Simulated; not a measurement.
# Timings for C6H11Al: r²SCAN, CCSD(T) and more

C6H11Al (SMILES [AlH2][CH]1C=CCCC1) has 18 atoms, and is taken here as neutral and with spin multiplicity 1. A run at the CCSD(T)/def2-SVP level (157 basis functions) needed 57 s, on 2 threads of an Intel Xeon at 2.7 GHz.

Neighbour distances: Al–C 1.99 Å, C–C 1.35 to 1.55 Å, Al–H 1.59 Å, C–H 1.09 to 1.11 Å. Single points, run with an electronic-structure code. Hardware for each run: 2 threads of an Intel Xeon at 2.7 GHz.
- MP2 (def2-TZVPP, 382 functions; 11 frozen orbitals): 26 s; energy −476.67311 hartree, correlation energy −1.09100 hartree
- CCSD(T) (def2-SVP, 157 functions; 11 frozen orbitals): 57 s; energy −476.25725 hartree, correlation energy −1.00828 hartree

No cost ratio is given, since the runs differ in settings.

Another geometry was used too. Neighbour distances: Al–C 2.01 Å, C–C 1.33 to 1.54 Å, Al–H 1.55 Å, C–H 1.08 to 1.10 Å. Single point, computed with an electronic-structure code. Settings: def2-SVP (157 functions); no search from other starts. r²SCAN-D4 took 3.6 s on 2 threads of an Intel Xeon at 2.7 GHz. Result: energy −477.22964 hartree, HOMO–LUMO gap 3.82 eV.

The CCSD(T)/def2-SVP run was launched with `dft run input.yaml --threads 2 --pin off --max-ram 5220MiB --events-out events.jsonl --progress --plain --runs-dir runs`.

Each time is the wall time of a single run on a host shared with other jobs, which makes it rough. The program was a development build of December 2026, and later builds may differ in speed. Unless noted, its times include a search for a lower state from other starts. The results hold for the settings shown, and need not be converged.
